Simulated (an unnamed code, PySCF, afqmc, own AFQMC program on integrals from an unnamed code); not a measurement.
# The cost of calculations on PH3O3

PH3O3 has 7 atoms, and is taken here as neutral and with spin multiplicity 1.

Neighbour distances: P–O 1.64 to 1.67 Å, O–H 0.96 to 0.97 Å. Single points, computed with the unnamed code.

| Method | Basis | Energy (hartree) | Dipole (D) | Wall time | Hardware | Notes |
| --- | --- | --- | --- | --- | --- | --- |
| LDA | def2-TZVPP | −566.16122 | 2.52 | 0.71 s | 4 threads, AMD EPYC 7R13 (Zen 3) | also forces |
| PBE-D4 | def2-TZVPP | −568.63970 | 2.46 | 1.0 s | 4 threads, AMD EPYC 7R13 (Zen 3) | also forces |
| B97M-V | def2-TZVPP | −568.86519 | 2.45 | 2.9 s | 4 threads, AMD EPYC 7R13 (Zen 3) | also forces |
| r²SCAN-D4 | def2-TZVPP | −568.89294 | 2.53 | 1.7 s | 4 threads, AMD EPYC 7R13 (Zen 3) | also forces |
| B3LYP-D4 | def2-TZVPP | −569.05318 | 2.42 | 1.6 s | 4 threads, AMD EPYC 7R13 (Zen 3) | also forces |
| PBE0-D4 | def2-TZVPP | −568.66157 | 2.48 | 1.6 s | 4 threads, AMD EPYC 7R13 (Zen 3) | also forces |
| ωB97M-V | def2-TZVPP | −568.94775 | 2.42 | 3.5 s | 4 threads, AMD EPYC 7R13 (Zen 3) | also forces |
| B2PLYP | def2-TZVPP | −568.76312 | – | 2.2 s | 4 threads, AMD EPYC 7R13 (Zen 3) |  |
| MP2 | def2-TZVPP | −568.14266 | – | 1.6 s | 4 threads, AMD EPYC 7R13 (Zen 3) |  |
| CCSD(T) | def2-TZVPP | −568.18994 | – | 4.9 s | 1 × NVIDIA H100 + 4 threads, AMD EPYC 7R13 (Zen 3) |  |
| CCSD(T) | def2-QZVPP (323 functions) | −568.28079 | – | 5.3 s | 1 × NVIDIA H100 + 4 threads, AMD EPYC 7R13 (Zen 3) |  |

With matching settings and hardware, r²SCAN-D4/def2-TZVPP took about 1.7 times as long as PBE-D4/def2-TZVPP, and ωB97M-V/def2-TZVPP about 3.4 times. No ratio to PBE-D4/def2-TZVPP is drawn for some of the others, since the runs differ in hardware or settings.

Another geometry was used too. Neighbour distances: P–O 1.64 Å, O–H 0.96 Å. Single point, computed with afqmc (an in-house AFQMC program). Settings: def2-TZVP (148 functions); 26 correlated electrons; integrals made beforehand. AFQMC/CISD (phaseless, with the CISD trial state; statistical error 0.64 millihartree) result: energy −568.17141 hartree.

Another geometry was used too. Neighbour distances: P–O 1.62 to 1.65 Å, O–H 0.96 to 0.97 Å. Single points, computed with PySCF 2.14.0. Settings: def2-TZVPP (177 functions); density fitting. Each one ran with 2 threads of an Intel Xeon Platinum 8259CL (Cascade Lake).

| Method | Energy (hartree) | Correlation energy (hartree) | HOMO–LUMO gap (eV) | Dipole (D) | Notes |
| --- | --- | --- | --- | --- | --- |
| PBE-D4 | −568.63891 | – | 5.82 | 2.57 |  |
| r²SCAN-D4 | −568.89325 | – | 6.45 | 2.65 |  |
| B3LYP-D4 | −569.05340 | – | 7.54 | 2.54 |  |
| PBE-QIDH | −568.54493 | – | – | – | 8 frozen orbitals |
| MP2 | −568.14280 | −0.86874 | – | – | 8 frozen orbitals |
| CCSD(T) | −568.19096 | −0.91690 | – | – | 8 frozen orbitals |

MP2 gives 95 % of the correlation energy of CCSD(T).

The AFQMC/CISD/def2-TZVP run was launched with `afqmc ham --method phaseless --trial cisd --walkers 1000 --populations 20 --least-time 60 --time-step 0.005 --steps-per-block 50 --equilibration-blocks 28 --max-blocks 4000 --target-error 0.0003 --factor-cut 1e-05 --seed 2675 --release-times 0.21,0.42,0.63,0.9 --release-step 0.03 --release-every 5 --taylor-order 6`.

Each time is the wall time of a single run on a host shared with other jobs, which makes it rough. Other jobs may have used the GPU too. The unnamed code was a development build of December 2026, and later builds may differ in speed. Unless noted, its times include a search for a lower state from other starts. Results belong to these settings; their convergence is not shown here.
